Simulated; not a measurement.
# Timings for Cd3Se3: PBE, RPA@PBE and more

Cd3Se3 has 6 atoms, and is taken here as neutral and with spin multiplicity 1. A run at the RPA@PBE/def2-TZVP level (264 basis functions) finished in 21 s, on 4 threads of an Arm Neoverse V1, building on an earlier run. Every run below took under a minute.

Neighbour distances: Cd–Cd 3.19 Å, Cd–Se 2.48 Å. Single points, computed with an electronic-structure code. Settings: def2-TZVP (264 functions); no search from other starts; core potential; started from an earlier run. Each run used 4 threads of an Arm Neoverse V1.

| Method | Energy (hartree) | Correlation energy (hartree) | HOMO–LUMO gap (eV) | Wall time | Notes |
| --- | --- | --- | --- | --- | --- |
| PBE-D4 | −7707.14243 | – | 2.46 | 7.5 s | also forces |
| r²SCAN-D4 | −7708.34487 | – | 2.89 | 15 s |  |
| LC-ωPBE | −7707.24471 | – | 8.57 | 8.5 s |  |
| PBE0-D4 | −7707.34091 | – | 4.21 | 15 s |  |
| ωB97M-V | −7707.61243 | – | 7.79 | 41 s |  |
| MP2 | −7702.66790 | −2.30836 | – | 16 s | 27 frozen orbitals |
| RPA@PBE | −7703.34681 | −3.11138 | – | 21 s | 27 frozen orbitals |

No ratio to PBE-D4 is drawn for the higher levels, since the runs differ in settings.

The RPA@PBE run was launched with `dft run in.yaml --threads 4 --pin off --events-out ev --progress --plain --max-ram 4787MiB`.

Times are wall-clock times, each measured once on a shared host, where other jobs can slow it. The times of the program are those of a development build of December 2026. Results belong to these settings; their convergence is not shown here.
